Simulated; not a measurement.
CaGa at 2 levels of theory: results, times and hardware

The system is a crystal of composition CaGa. A relaxation of cell and atoms at the r²SCAN level (4 atoms, 4×4×4 k mesh) took 86 s, on 1 thread of a virtual AMD Turin (Zen 5). Every run below took under five minutes.

Starting cell: 4 atoms, space group P4/nmm, edges of 4.384, 4.384 and 5.540 Å, angles of 90°, 26.62 Å³ per atom. Relaxations of cell and atoms, run with an electronic-structure code. Settings: a 4×4×4 k mesh; no spin polarisation.

Method  Basis        Relaxed volume (Å³/atom)  Gap (eV)  Wall time  Hardware
PBE     PAW, 420 eV  24.62                     none      45 s       1 thread, Arm Neoverse V2
r²SCAN  PAW, 500 eV  24.10                     none      86 s       1 thread, virtual AMD Turin (Zen 5)

No ratio is drawn from the two times, since the runs differ in hardware and settings.

The r²SCAN run was launched with:
    dft run input.yaml --threads 1 --pin off --max-ram 3072MiB --backend cpu --events-out ev --progress --plain --runs-dir out

Times are wall-clock times, each measured once on a host shared with other jobs, which makes it rough. The program was a development build of December 2026, and later builds may differ in speed. The results hold for the settings shown, and need not be converged.
